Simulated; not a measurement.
# What PBEsol and r²SCAN cost for TlInTe2

The system is a crystal of composition TlInTe2. A relaxation of cell and atoms at the r²SCAN+rVV10 level (8 atoms, 6×6×2 k mesh) finished in 2.4 min, on 4 threads of an Arm Neoverse V1. Every run below took under five minutes.

Starting cell: 8 atoms, space group P4/nmm, edges of 4.433, 4.433 and 12.290 Å, angles of 90°, 30.19 Å³ per atom. Relaxation of cell and atoms, run with an electronic-structure code. Further output: fields on a grid. Settings: plane waves to 500 eV with PAW; a 6×6×2 k mesh; no spin polarisation. r²SCAN+rVV10 took 2.4 min on 4 threads of an Arm Neoverse V1. Result: relaxed volume 31.07 Å³/atom, no gap.

Starting cell: 8 atoms, edges of 4.385, 4.378 and 12.236 Å, angles of 90.7°, 89.8° and 87.3°, 29.33 Å³ per atom. Relaxation of cell and atoms, computed with an electronic-structure code. Settings: plane waves to 420 eV with PAW; a 4×4×2 k mesh; no spin polarisation. PBEsol took 51 s on 4 threads of an Arm Neoverse V1. Result: relaxed volume 30.22 Å³/atom, no gap.

The r²SCAN+rVV10 run was launched with `dft run input.yaml --threads 4 --pin off --max-ram 4608MiB --backend cpu --events-out ev --progress --plain --runs-dir out`.

Each time is the wall time of a single run on a shared host, where other jobs can slow it. The program was a development build of December 2026, and later builds may differ in speed. The results hold for the settings shown, and need not be converged.
